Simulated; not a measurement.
# C5H4F2O2 at 2 levels of theory: results, times and hardware

C5H4F2O2 (SMILES O=CC1(F)C=CC(F)O1) has 13 atoms, and is taken here as neutral and with spin multiplicity 1. A run at the r²SCAN-D4/def2-SVP level (146 basis functions) needed 1.6 s, on 4 threads of an Arm Neoverse V2. Every run below took under ten seconds.

Neighbour distances: C–F 1.38 Å, C–O 1.19 to 1.40 Å, C–C 1.32 to 1.54 Å, C–H 1.07 to 1.10 Å. Single points, run with an electronic-structure code. Hardware for each run: 4 threads of an Arm Neoverse V2.

| Method | Basis | Energy (hartree) | Wall time | Notes |
| --- | --- | --- | --- | --- |
| r²SCAN-D4 | def2-SVP (146 functions) | −542.34666 | 1.6 s | no search from other starts |
| HF | STO-3G (49 functions) | −533.06075 | 0.18 s |  |

No ratio is drawn from the two times, since the runs differ in settings.

The r²SCAN-D4/def2-SVP run was launched with `dft run input.yaml --threads 4 --pin off --max-ram 7830MiB --events-out events.jsonl --progress --plain --runs-dir runs`.

Each time is the wall time of a single run on a host shared with other jobs, which makes it rough. The program was a development build of December 2026, and later builds may differ in speed. Unless noted, its times include a search for a lower state from other starts. Results belong to these settings; their convergence is not shown here.
